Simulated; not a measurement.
# How long does r²SCAN take for K3ScSi2O7?

The system is a periodic cell of composition K3ScSi2O7. A run at the r²SCAN level (26 atoms, 5×5×2 k mesh) finished in 57 s, on 1 thread of an Intel Xeon Platinum 8488C (Sapphire Rapids).

Cell: 26 atoms, space group P6_3/mmc, edges of 5.681, 5.681 and 13.844 Å, angles of 90°, 90° and 120°, 14.88 Å³ per atom. Single points with forces, stress, populations and field gradients, run with an electronic-structure code. Settings: a 5×5×2 k mesh; no spin polarisation. Each run used 1 thread of an Intel Xeon Platinum 8488C (Sapphire Rapids).

| Method | Basis | Gap (eV) | Pressure (GPa) | Largest force (eV/Å) | Wall time | Notes |
| --- | --- | --- | --- | --- | --- | --- |
| PBE | PAW, 420 eV | 3.65 | −0.4 | 0.041 | 29 s |  |
| r²SCAN | PAW, 500 eV | 4.14 | −3.9 | 0.351 | 57 s | also fields on a grid |

No cost ratio is given, since the runs differ in settings.

The r²SCAN run was launched with `dft run input.yaml --threads 1 --pin off --max-ram 2560MiB --backend cpu --events-out ev --progress --plain --runs-dir out`.

Times are wall-clock times, each measured once on a host shared with other jobs, which makes it rough. The times of the program are those of a development build of December 2026. Gaps are read on the k mesh, which can miss the band edges. The results hold for the settings shown, and need not be converged.
